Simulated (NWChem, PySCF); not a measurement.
# The cost of calculations on CH3AuO

CH3AuO (SMILES C[O][Au]) has 6 atoms, and is taken here as neutral and with spin multiplicity 1. A run at the CCSD/def2-SVPD level (102 basis functions) took 3.3 min in NWChem, on 1 thread of an Intel Xeon 6975P-C (Granite Rapids).

Neighbour distances: Au–O 1.96 Å, C–O 1.40 Å, C–H 1.10 Å. Single points, computed with NWChem 7.3.0. Settings: core potential. Each one ran with 1 thread of an Intel Xeon 6975P-C (Granite Rapids).
- HF (def2-SVP, 75 functions; also forces): 11 s; energy −249.10867 hartree, HOMO–LUMO gap 9.46 eV, dipole 4.14 D
- PBE0 (def2-SVP, 75 functions; also forces): 22 s; energy −250.58423 hartree
- CCSD (def2-SVPD, 102 functions; 2 frozen orbitals): 3.3 min; energy −249.82932 hartree, correlation energy −0.71002 hartree

No ratio to HF/def2-SVP is drawn for PBE0/def2-SVP or CCSD/def2-SVPD, since the runs differ in settings.

The geometry is the same as above. Single point, run with PySCF 2.14.0. Settings: def2-TZVPPD (187 functions); core potential. r²SCAN result: energy −250.86478 hartree, HOMO–LUMO gap 1.91 eV, dipole 1.74 D.

The CCSD/def2-SVPD run was launched with `python run.py`.

Times are wall-clock times, each measured once on a shared host, where other jobs can slow it. The results hold for the settings shown, and need not be converged.
